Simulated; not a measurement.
How long does r²SCAN take for RbNO3?

The system is a crystal of composition RbNO3. A run at the r²SCAN level (10 atoms, 6×6×6 k mesh) finished in 53 s, on 2 threads of an Arm Neoverse V2.

Cell: 10 atoms, space group R-3c, edges of 6.052, 6.052 and 6.721 Å, angles of 63.2°, 63.2° and 60°, 18.21 Å³ per atom. Single points with forces, stress, Bader charges and fields on a grid, run with an electronic-structure code. Settings: plane waves to 500 eV with PAW; a 6×6×6 k mesh; no spin polarisation. Each one ran with 2 threads of an Arm Neoverse V2.

Method  Gap (eV)  Pressure (GPa)  Largest force (eV/Å)  Wall time
LDA     2.97      −3.3            0.802                 49 s
r²SCAN  3.61      −0.7            0.511                 53 s

No ratio is drawn from the two times, since the runs differ in settings. From LDA to r²SCAN the gap goes from 2.97 to 3.61 eV. The forces show that the atoms are well away from equilibrium.

The r²SCAN run was launched with:
    dft run input.yaml --threads 2 --pin off --max-ram 4096MiB --backend cpu --events-out ev --progress --plain --runs-dir out

Times are wall-clock times, each measured once on a shared host, where other jobs can slow it. The program was a development build of December 2026, and later builds may differ in speed. Gaps are read on the k mesh, which can miss the band edges. The results hold for the settings shown, and need not be converged.
